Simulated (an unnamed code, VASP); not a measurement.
# How long does HSE06 take for Ba7Ti8BiO24?

The system is a supercell of composition Ba7Ti8BiO24 with a charge of +3 per cell. A run at the HSE06 level (40 atoms, 1×1×1 shifted k mesh) needed 3.9 min in the unnamed code, on 7 threads of an Arm Neoverse V2.

Cell: 40 atoms, edges of 7.940 Å, angles of 90°, 12.52 Å³ per atom. Single points with forces, populations and analysis of states, computed with the unnamed code. Settings: a 1×1×1 shifted k mesh; no spin polarisation; symmetry off. Hardware for each run: 7 threads of an Arm Neoverse V2.

| Method | Basis | Gap (eV) | Largest force (eV/Å) | Wall time |
| --- | --- | --- | --- | --- |
| r²SCAN | PAW, 500 eV | 0.05 | 0.162 | 20 s |
| HSE06 | PAW, 420 eV | 0.39 | 0.535 | 3.9 min |

No ratio is drawn from the two times, since the runs differ in settings. At one k point in this cell, the results of HSE06 may be off.

The cell is the same as above. Single point with forces, stress and fields on a grid, run with VASP 6.6.1. Settings: plane waves to 520 eV with PAW (Ba_sv, Bi_d, O, Ti_sv); a 1×1×1 shifted k mesh; no spin polarisation; symmetry off; PBEsol with 1 MPI rank on an Intel Xeon Platinum 8259CL (Cascade Lake). Result: largest force 0.240 eV/Å.

The HSE06 run was launched with `dft run in.yaml --threads 7 --pin off --max-ram 13300MiB --runs-dir r --events-out ev --progress --plain`.

Each time is the wall time of a single run on a shared host, where other jobs can slow it. The unnamed code was a development build of December 2026, and later builds may differ in speed. Gaps lie between the cell's highest filled and lowest empty level on the k mesh. The 1×1×1 mesh is coarse, and a denser one would cost more. Results belong to these settings; their convergence is not shown here.
